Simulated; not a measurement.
# Timings for LiInS2: PBE, G₀W₀@PBE and more

The system is a crystal of composition LiInS2. A run at the G₀W₀@PBE level (4 atoms, 4×4×4 k mesh) took 3.8 min, on 2 threads of an Intel Xeon Platinum 8259CL (Cascade Lake). Every run below took under five minutes.

Cell: 4 atoms, space group P-4m2, edges of 3.968, 3.968 and 5.762 Å, angles of 90°, 22.68 Å³ per atom. Single points, run with an electronic-structure code. Settings: no spin polarisation. Each run used 2 threads of an Intel Xeon Platinum 8259CL (Cascade Lake).

| Method | Basis | k mesh | Gap (eV) | Pressure (GPa) | Largest force (eV/Å) | Wall time | Notes |
| --- | --- | --- | --- | --- | --- | --- | --- |
| PBE | PAW, 420 eV | 6×6×4 | 1.91 | 1.4 | 0.186 | 7.2 s | also forces, stress and bands on a path |
| r²SCAN | PAW, 500 eV | 6×6×4 | 2.36 | 0.0 | 0.000 | 8.2 s | also forces, stress and bands on a path |
| HSE06 | PAW, 420 eV | 4×4×4 | 2.94 | −0.1 | 0.067 | 97 s | also forces, stress and bands on a path |
| PBE0 | PAW, 420 eV | 4×4×4 | 3.63 | −0.3 | 0.082 | 97 s | also forces, stress and bands on a path |
| G₀W₀@PBE | PAW, 420 eV | 4×4×4 | 3.12 | – | – | 3.8 min | 270 empty bands; screening to 120 eV; contour deformation |

No ratio to PBE is drawn for the higher levels, since the runs differ in settings. The 3.12 eV of G₀W₀@PBE is a quasiparticle gap; its starting point has 1.91 eV.

Starting cell: 4 atoms, space group P-4m2, edges of 4.002, 4.002 and 5.791 Å, angles of 90°, 23.19 Å³ per atom. Relaxations of cell and atoms, run with an electronic-structure code. Settings: a 6×6×4 k mesh; no spin polarisation. Each one ran with 2 threads of an Intel Xeon Platinum 8259CL (Cascade Lake).

| Method | Basis | Relaxed volume (Å³/atom) | Gap (eV) | Wall time |
| --- | --- | --- | --- | --- |
| LDA | PAW, 420 eV | 21.39 | 1.80 | 17 s |
| r²SCAN | PAW, 500 eV | 22.68 | 2.36 | 34 s |

No ratio is drawn from the two times, since the runs differ in settings.

The G₀W₀@PBE run was launched with `dft run input.yaml --threads 2 --pin off --max-ram 2211MiB --backend cpu --events-out ev --progress --plain --runs-dir out`.

Each time is the wall time of a single run on a shared host, where other jobs can slow it. The program was a development build of December 2026, and later builds may differ in speed. Gaps are read on the k mesh, which can miss the band edges. The results hold for the settings shown, and need not be converged.
